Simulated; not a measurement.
Timings for Be32HSe32: PBEsol and HSE06

The system is a supercell of composition Be32HSe32 with a charge of +1 per cell. A run at the HSE06 level (65 atoms, 1×1×1 shifted k mesh) needed 18 s, on one NVIDIA GB200 GPU and 8 threads of an Arm Neoverse V2.

Cell: 65 atoms, edges of 10.258 Å, angles of 90°, 16.60 Å³ per atom. Single point with forces, populations and analysis of states, run with an electronic-structure code. Settings: plane waves to 420 eV with PAW; a 1×1×1 shifted k mesh; no spin polarisation; symmetry off. HSE06 took 18 s on one NVIDIA GB200 GPU and 8 threads of an Arm Neoverse V2. Result: gap 3.55 eV, largest force 0.539 eV/Å.

The forces show that the atoms are well away from equilibrium.

Starting cell: 65 atoms, edges of 10.258 Å, angles of 90°, 16.60 Å³ per atom. Its atoms' positions may differ from those above. Relaxation of the atoms, computed with an electronic-structure code. Further output: populations. Settings: plane waves to 420 eV with PAW; a 1×1×1 shifted k mesh; no spin polarisation; symmetry off. PBEsol took 74 s on 7 threads of an Arm Neoverse V2. Result: gap 2.59 eV.

The HSE06 run was launched with:
    dft run in.yaml --threads 8 --pin off --max-ram 118750MiB --runs-dir r --events-out ev --progress --plain --backend cuda --devices 0, --max-vram 170GiB

Times are wall-clock times, each measured once on a shared host, where other jobs can slow it. Other jobs may have used the GPU too. The program was a development build of December 2026, and later builds may differ in speed. Gaps lie between the cell's highest filled and lowest empty level on the k mesh. Results belong to these settings; their convergence is not shown here.
